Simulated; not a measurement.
# The cost of calculations on Ga3H6

Ga3H6 has 9 atoms, and is taken here with a charge of +1 and with spin multiplicity 1. A run at the CCSD(T)/def2-TZVP level (180 basis functions) needed 69 s, on 4 threads of an Arm Neoverse V1, building on an earlier run. Every run below took under five minutes.

Neighbour distances: Ga–Ga 2.44 to 2.99 Å, Ga–H 1.54 to 1.87 Å. Single points, computed with an electronic-structure code. Settings: def2-TZVP (180 functions); no search from other starts; started from an earlier run. Each run used 4 threads of an Arm Neoverse V1.

| Method | Energy (hartree) | Correlation energy (hartree) | HOMO–LUMO gap (eV) | Wall time | Notes |
| --- | --- | --- | --- | --- | --- |
| PBE-D4 | −5777.00760 | – | 3.80 | 2.4 s |  |
| r²SCAN-D4 | −5777.85698 | – | 4.25 | 5.5 s |  |
| HF | −5772.97379 | – | 10.79 | 2.5 s |  |
| B3LYP-D4 | −5778.05723 | – | 5.17 | 3.5 s |  |
| HSE06-D4 | −5777.12829 | – | 4.83 | 3.8 s |  |
| PBE0-D4 | −5777.13095 | – | 5.59 | 3.8 s |  |
| RPA@PBE | −5773.98629 | −1.10902 | – | 4.2 s | 27 frozen orbitals |
| CCSD(T) | −5773.70187 | −0.72801 | – | 69 s | 27 frozen orbitals |

No ratio to PBE-D4 is drawn for the higher levels, because of a start from an earlier run.

The CCSD(T) run was launched with `dft run in.yaml --threads 4 --pin off --events-out ev --progress --plain --max-ram 3916MiB`.

Each time is the wall time of a single run on a shared host, where other jobs can slow it. The program was a development build of December 2026, and later builds may differ in speed. The results hold for the settings shown, and need not be converged.
